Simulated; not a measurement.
How long does HSE06 take for LaCl3?

The system is a crystal of composition LaCl3. A run at the HSE06 level (8 atoms, 3×3×4 k mesh) finished in 32 s, on one NVIDIA H100 GPU and 2 threads of an AMD EPYC 7R13 (Zen 3). Every run below took under five minutes.

Cell: 8 atoms, space group P6_3/m, edges of 7.552, 7.552 and 4.376 Å, angles of 90°, 90° and 120°, 27.02 Å³ per atom. Single points with forces, stress and bands on a path, run with an electronic-structure code. Settings: no spin polarisation.

Method  Basis        k mesh  Gap (eV)  Pressure (GPa)  Largest force (eV/Å)  Wall time  Hardware
PBE     PAW, 420 eV  6×6×6   3.73      0.4             0.006                 12 s       2 threads, AMD EPYC 7R13 (Zen 3)
r²SCAN  PAW, 500 eV  6×6×6   4.34      0.0             0.004                 15 s       2 threads, AMD EPYC 7R13 (Zen 3)
HF      PAW, 420 eV  3×3×4   13.06     5.4             0.265                 88 s       1 × NVIDIA H100 + 2 threads, AMD EPYC 7R13 (Zen 3)
HSE06   PAW, 420 eV  3×3×4   5.78      −0.3            0.070                 32 s       1 × NVIDIA H100 + 2 threads, AMD EPYC 7R13 (Zen 3)
PBE0    PAW, 420 eV  3×3×4   6.53      −0.3            0.069                 47 s       1 × NVIDIA H100 + 2 threads, AMD EPYC 7R13 (Zen 3)

No ratio to PBE is drawn for r²SCAN, HSE06 or PBE0, since the runs differ in hardware or settings.

Starting cell: 8 atoms, space group P6_3/m, edges of 7.544, 7.544 and 4.372 Å, angles of 90°, 90° and 120°, 26.93 Å³ per atom. Relaxations of cell and atoms, computed with an electronic-structure code. Settings: a 6×6×6 k mesh; no spin polarisation.

Method  Basis                         Relaxed volume (Å³/atom)  Gap (eV)  Wall time  Hardware                                                Notes
PBE     PAW (an earlier set), 420 eV  27.42                     3.68      32 s       4 threads, Arm Neoverse V2
r²SCAN  PAW (an earlier set), 500 eV  27.00                     4.34      38 s       4 threads, Intel Xeon Platinum 8488C (Sapphire Rapids)  also fields on a grid

No ratio is drawn from the two times, since the runs differ in hardware and settings.

The r²SCAN (relaxation) run was launched with:
    dft run input.yaml --threads 4 --pin off --max-ram 10240MiB --backend cpu --events-out ev --progress --plain --runs-dir out

Times are wall-clock times, each measured once on a host shared with other jobs, which makes it rough. Other jobs may have used the GPU too. The program was a development build of December 2026, and later builds may differ in speed. Gaps are read on the k mesh, which can miss the band edges. Results belong to these settings; their convergence is not shown here.
